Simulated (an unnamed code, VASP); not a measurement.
# BeB15N15: results and run times by method

The system is a supercell of composition BeB15N15. A run at the HSE06 level (31 atoms, 1×1×1 shifted k mesh) needed 32 s in the unnamed code, on one NVIDIA H100 GPU and 2 threads of an AMD EPYC 7R13 (Zen 3), building on an earlier run.

Cell: 31 atoms, edges of 6.277 Å, angles of 109.5°, 6.14 Å³ per atom. Single points with forces, run with the unnamed code. Settings: a 1×1×1 shifted k mesh; no spin polarisation. Each one ran with one NVIDIA H100 GPU and 2 threads of an AMD EPYC 7R13 (Zen 3).

| Method | Basis | Gap (eV) | Largest force (eV/Å) | Wall time | Notes |
| --- | --- | --- | --- | --- | --- |
| LDA | PAW (an earlier set), 420 eV | 4.79 | 0.242 | 19 s |  |
| PBE | PAW (an earlier set), 550 eV | 4.84 | 0.007 | 24 s |  |
| r²SCAN | PAW (an earlier set), 500 eV | 5.25 | 0.147 | 18 s |  |
| HSE06 | PAW (an earlier set), 420 eV | 6.02 | 0.167 | 32 s | started from an earlier run; also populations and analysis of states |

No ratio to PBE is drawn for r²SCAN or HSE06, since the runs differ in settings. The gap is 1.23 eV wider with HSE06 than with LDA. At one k point in this cell, the results of HSE06 may be off.

The cell is the same as above. Single points with forces and stress, computed with VASP 6.6.1. Settings: a 1×1×1 shifted k mesh; no spin polarisation.

| Method | Basis | Gap (eV) | Pressure (GPa) | Largest force (eV/Å) | Hardware | Notes |
| --- | --- | --- | --- | --- | --- | --- |
| PBE | PAW (B, Be, N), 520 eV | 4.85 | 1.4 | 0.028 | 1 MPI rank, Intel Xeon Platinum 8259CL (Cascade Lake) | symmetry off |
| r²SCAN | PAW (B, Be, N), 580 eV | 5.25 | −2.2 | 0.173 | 1 MPI rank, Intel Xeon (Emerald Rapids) | also fields on a grid |
| HSE06 | PAW (B, Be, N), 520 eV | 6.19 | −8.3 | 0.133 | 1 MPI rank, Intel Xeon Platinum 8259CL (Cascade Lake) | PRECFOCK = Fast; symmetry off |

From PBE to HSE06 the gap goes from 4.85 to 6.19 eV.

Each step of the HSE06 (VASP) run was launched with `mpirun -np 1 vasp_std > vasp.out`.

Times are wall-clock times, each measured once on a host shared with other jobs, which makes it rough. Other jobs may have used the GPU too. The times of the unnamed code are those of a development build of December 2026. Gaps lie between the cell's highest filled and lowest empty level on the k mesh. The 1×1×1 mesh is coarse, and a denser one would cost more. The results hold for the settings shown, and need not be converged.
